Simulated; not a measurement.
# Timings for CuCd6Te6Cl2: PBE, PBE0 and more

CuCd6Te6Cl2 has 15 atoms, and is taken here with a charge of −1 and with spin multiplicity 1. A run at the PBE0-D4/def2-TZVP level (659 basis functions) finished in 12 s, on one NVIDIA H100 GPU and 2 threads of an AMD EPYC 7R13 (Zen 3). Every run below took under a minute.

Neighbour distances include: Cd–Te 2.68 to 3.28 Å, Cd–Cd 3.17 to 3.56 Å, Cu–Te 2.62 to 2.63 Å, Cu–Cd 2.78 to 2.95 Å. Single points, computed with an electronic-structure code. Settings: def2-TZVP (659 functions); no search from other starts; density fitting; core potential. Each run used one NVIDIA H100 GPU and 2 threads of an AMD EPYC 7R13 (Zen 3).

| Method | Energy (hartree) | HOMO–LUMO gap (eV) | Wall time | Notes |
| --- | --- | --- | --- | --- |
| PBE-D4 | −5175.94384 | 0.73 | 11 s | started from an earlier run |
| PBE0-D4 | −5176.05449 | 1.79 | 12 s |  |
| r²SCAN0-D4 | −5177.00589 | 1.89 | 11 s | started from an earlier run |

No ratio to PBE-D4 is drawn for PBE0-D4 or r²SCAN0-D4, because of different settings or a start from an earlier run.

The PBE0-D4 run was launched with `dft run in.yaml --threads 2 --pin off --events-out ev --progress --plain --max-ram 32768MiB --backend cuda --devices 0, --max-vram 18GiB`.

Times are wall-clock times, each measured once on a host shared with other jobs, which makes it rough. Other jobs may have used the GPU too. The times of the program are those of a development build of December 2026. The results hold for the settings shown, and need not be converged.
